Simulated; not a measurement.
The cost of calculations on CH5NOSi

CH5NOSi has 9 atoms, and is taken here with a charge of +1 and with spin multiplicity 2. A run at the PBE-QIDH/def2-TZVP level (160 basis functions) took 44 s, on 2 threads of an Arm Neoverse V1. Every run below took under a minute.

Neighbour distances include: Si–N 1.72 Å, Si–C 1.85 Å, C–O 1.40 Å, C–N 1.47 Å. Single point with forces, run with an electronic-structure code. Settings: def2-TZVP (160 functions); unrestricted. PBE-QIDH (8 frozen orbitals) took 44 s on 2 threads of an Arm Neoverse V1. Result: energy −459.85313 hartree.

Another geometry was used too. Neighbour distances include: Si–N 1.74 Å, Si–C 1.81 Å, C–O 1.34 Å, C–N 1.48 Å. The geometry need not be a minimum. Single point with forces, computed with an electronic-structure code. Settings: pcseg-2 (194 functions); restricted open-shell. B3LYP-D3(BJ) took 16 s on 2 threads of an Arm Neoverse V1. Result: energy −460.31356 hartree.

The PBE-QIDH/def2-TZVP run was launched with:
    dft run in.yaml --threads 2 --pin off --events-out ev --progress --plain --max-ram 4352MiB

Each time is the wall time of a single run on a host shared with other jobs, which makes it rough. The times of the program are those of a development build of December 2026. Unless noted, its times include a search for a lower state from other starts. Results belong to these settings; their convergence is not shown here.
